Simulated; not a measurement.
# Sn4 at 9 levels of theory: results, times and hardware

Sn4 has 4 atoms, and is taken here with a charge of +1 and with spin multiplicity 2. A run at the CCSD(T)/def2-SVP level (104 basis functions) finished in 54 s, on 4 threads of an Arm Neoverse V2, building on an earlier run. Every run below took under five minutes.

Neighbour distances: Sn–Sn 2.91 to 2.93 Å. Single points, computed with an electronic-structure code. Settings: unrestricted; no search from other starts. Hardware for each run: 4 threads of an Arm Neoverse V2.

| Method | Basis | Energy (hartree) | Correlation energy (hartree) | Wall time | Notes |
| --- | --- | --- | --- | --- | --- |
| PBE-D4 | def2-TZVP (200 functions) | −857.08686 | – | 7.0 s | core potential; started from an earlier run |
| r²SCAN-D4 | def2-TZVP (200 functions) | −857.38861 | – | 17 s | core potential; started from an earlier run; also forces |
| HF | STO-3G (108 functions) | −23853.08058 | – | 13 s |  |
| PBE0-D4 | def2-TZVP (200 functions) | −857.09890 | – | 13 s | core potential; started from an earlier run |
| ωB97M-V | def2-TZVP (200 functions) | −856.85648 | – | 85 s | core potential; started from an earlier run |
| PBE-QIDH | def2-TZVP (200 functions) | −856.28920 | – | 33 s | 16 frozen orbitals; core potential; started from an earlier run |
| MP2 | def2-TZVP (200 functions) | −854.47711 | −1.21224 | 18 s | 16 frozen orbitals; core potential; started from an earlier run |
| RPA@PBE | def2-TZVP (200 functions) | −854.82661 | −1.62790 | 13 s | 16 frozen orbitals; core potential; started from an earlier run |
| CCSD(T) | def2-SVP (104 functions) | −853.65596 | −0.41464 | 54 s | 16 frozen orbitals; core potential; started from an earlier run |

No ratio to PBE-D4/def2-TZVP is drawn for the higher levels, because of different settings or a start from an earlier run. ⟨S²⟩ of the unrestricted determinant reaches 1.71, against 0.75 for a pure spin state.

The CCSD(T)/def2-SVP run was launched with `dft run in.yaml --threads 4 --pin off --events-out ev --progress --plain --max-ram 4787MiB`.

Each time is the wall time of a single run on a host shared with other jobs, which makes it rough. The times of the program are those of a development build of December 2026. The results hold for the settings shown, and need not be converged.
